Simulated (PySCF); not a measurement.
What BLYP and PBE0 cost for C3H6ClFO2S

C3H6ClFO2S (SMILES CC(CF)S(=O)(=O)Cl) has 14 atoms, and is taken here as neutral and with spin multiplicity 1. An NMR calculation at the PBE0/6-311G** level (196 basis functions) needed 29 s in PySCF, on 1 thread of an Arm Neoverse V2. Every run below took under a minute.

Neighbour distances include: S–Cl 2.03 Å, S–O 1.42 to 1.43 Å, C–S 1.81 Å, C–F 1.37 Å. NMR calculations with field gradients, run with PySCF 2.14.0 (with in-house routines). Settings: density fitting. Each run used 1 thread of an Arm Neoverse V2.

Method  Basis                     Mean C shielding (ppm)  Mean H shielding (ppm)  HOMO–LUMO gap (eV)  Wall time  Notes
BLYP    pcSseg-1 (180 functions)  115.8                   28.53                   5.11                35 s
PBE0    6-311G** (196 functions)  133.0                   29.03                   7.58                29 s       also fields on a grid
X3LYP   pcSseg-1 (180 functions)  122.3                   28.59                   7.30                35 s

No ratio to BLYP/pcSseg-1 is drawn for PBE0/6-311G** or X3LYP/pcSseg-1, since the runs differ in settings.

Each time is the wall time of a single run on a host shared with other jobs, which makes it rough. The results hold for the settings shown, and need not be converged.
